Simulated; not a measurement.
# What PBE and CCSD(T) cost for SiH2SeO

SiH2SeO has 5 atoms, and is taken here as neutral and with spin multiplicity 1. A run at the CCSD(T)/def2-TZVPP level (149 basis functions) took 35 s, on 2 threads of an Arm Neoverse V1. Every run below took under a minute.

Neighbour distances: Se–O 1.81 Å, Si–O 1.67 Å, Se–H 1.47 Å, Si–H 1.54 Å. Single points, run with an electronic-structure code. Settings: def2-TZVPP (149 functions). Each run used 2 threads of an Arm Neoverse V1.

| Method | Energy (hartree) | Correlation energy (hartree) | HOMO–LUMO gap (eV) | Wall time | Notes |
| --- | --- | --- | --- | --- | --- |
| PBE-D4 | −2766.88741 | – | – | 1.7 s |  |
| r²SCAN-D4 | −2767.38985 | – | – | 4.1 s |  |
| B3LYP-D4 | −2767.53590 | – | – | 2.6 s |  |
| PBE0-D4 | −2766.98241 | – | 4.35 | 2.5 s |  |
| ωB97M-V | −2767.29662 | – | – | 9.0 s |  |
| CCSD(T) | −2765.46258 | −0.66120 | – | 35 s | 15 frozen orbitals |

On like hardware and at like settings, r²SCAN-D4 took about 2.4 times as long as PBE-D4, ωB97M-V about 5.3 times and CCSD(T) about 20 times.

The CCSD(T) run was launched with `dft run in.yaml --threads 2 --pin off --events-out ev --progress --plain --max-ram 4352MiB`.

Times are wall-clock times, each measured once on a shared host, where other jobs can slow it. The program was a development build of December 2026, and later builds may differ in speed. Unless noted, its times include a search for a lower state from other starts. Results belong to these settings; their convergence is not shown here.
